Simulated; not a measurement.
# The cost of calculations on Sc3Cr

The system is a crystal of composition Sc3Cr. A run at the r²SCAN level (4 atoms, 10×10×10 k mesh) needed 36 s, on 1 thread of an Intel Xeon at 2.5 GHz (Skylake/Cascade Lake).

Cell: 4 atoms, space group Fm-3m, edges of 4.946 Å, angles of 60°, 21.39 Å³ per atom. Single points with forces and stress, computed with an electronic-structure code. Settings: a 10×10×10 k mesh; no spin polarisation. Hardware for each run: 1 thread of an Intel Xeon at 2.5 GHz (Skylake/Cascade Lake).
- PBE (plane waves to 420 eV with PAW): 18 s; no gap, pressure −4.7 GPa
- r²SCAN (plane waves to 500 eV with PAW): 36 s; no gap, pressure −5.0 GPa

No ratio is drawn from the two times, since the runs differ in settings. A busy host probably lengthened the run of PBE.

The r²SCAN run was launched with `dft run input.yaml --threads 1 --pin off --max-ram 2560MiB --backend cpu --events-out ev --progress --plain --runs-dir out`.

Each time is the wall time of a single run on a host shared with other jobs, which makes it rough. The times of the program are those of a development build of December 2026. The results hold for the settings shown, and need not be converged.
